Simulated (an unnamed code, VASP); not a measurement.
# What r²SCAN cost for GeF2

The system is a crystal of composition GeF2. A relaxation of cell and atoms at the r²SCAN+rVV10 level (3 atoms, 12×12×6 k mesh) needed 56 s in the unnamed code, on 2 threads of an Arm Neoverse V2.

Starting cell: 3 atoms, space group P-3m1, edges of 3.537, 3.537 and 4.841 Å, angles of 90°, 90° and 120°, 17.48 Å³ per atom. Relaxation of cell and atoms, run with the unnamed code. Settings: plane waves to 500 eV with PAW; a 12×12×6 k mesh; no spin polarisation. r²SCAN+rVV10 took 56 s on 2 threads of an Arm Neoverse V2. Result: relaxed volume 14.22 Å³/atom, gap 1.96 eV.

The cell is the same as at the start above. Single point with forces and stress, computed with VASP 6.6.1. Settings: plane waves to 600 eV with PAW (F, Ge_d); a 9×9×4 k mesh; no spin polarisation; PBEsol. Result: gap 2.21 eV, pressure −0.1 GPa, largest force 0.011 eV/Å.

The r²SCAN+rVV10 run was launched with `dft run input.yaml --threads 2 --pin off --max-ram 2211MiB --backend cpu --events-out ev --progress --plain --runs-dir out`.

Times are wall-clock times, each measured once on a host shared with other jobs, which makes it rough. The unnamed code was a development build of December 2026, and later builds may differ in speed. Gaps are read on the k mesh, which can miss the band edges. The results hold for the settings shown, and need not be converged.
